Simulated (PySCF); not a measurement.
# What OLYP and PBE0 cost for C7H6

C7H6 (SMILES CC#CC=C1C=C1) has 13 atoms, and is taken here as neutral and with spin multiplicity 1. An NMR calculation at the PBE0/def2-TZVP level (253 basis functions) took 26 s in PySCF, on 1 thread of an Arm Neoverse V2. Every run below took under a minute.

Neighbour distances: C–C 1.20 to 1.45 Å, C–H 1.06 to 1.09 Å. NMR calculations, computed with PySCF 2.14.0 (with in-house routines). Settings: density fitting. Each run used 1 thread of an Arm Neoverse V2.

| Method | Basis | Mean C shielding (ppm) | Mean H shielding (ppm) | HOMO–LUMO gap (eV) | Wall time | Notes |
| --- | --- | --- | --- | --- | --- | --- |
| OLYP | pcSseg-1 (149 functions) | 92.6 | 27.08 | 2.74 | 15 s |  |
| B97-2 | aug-pcSseg-1 (236 functions) | 93.4 | 27.15 | 4.39 | 20 s |  |
| PBE0 | def2-TZVP (253 functions) | 95.7 | 27.30 | 4.72 | 26 s | also field gradients and a triplet excitation |

No ratio to OLYP/pcSseg-1 is drawn for B97-2/aug-pcSseg-1 or PBE0/def2-TZVP, since the runs differ in settings.

Times are wall-clock times, each measured once on a shared host, where other jobs can slow it. The results hold for the settings shown, and need not be converged.
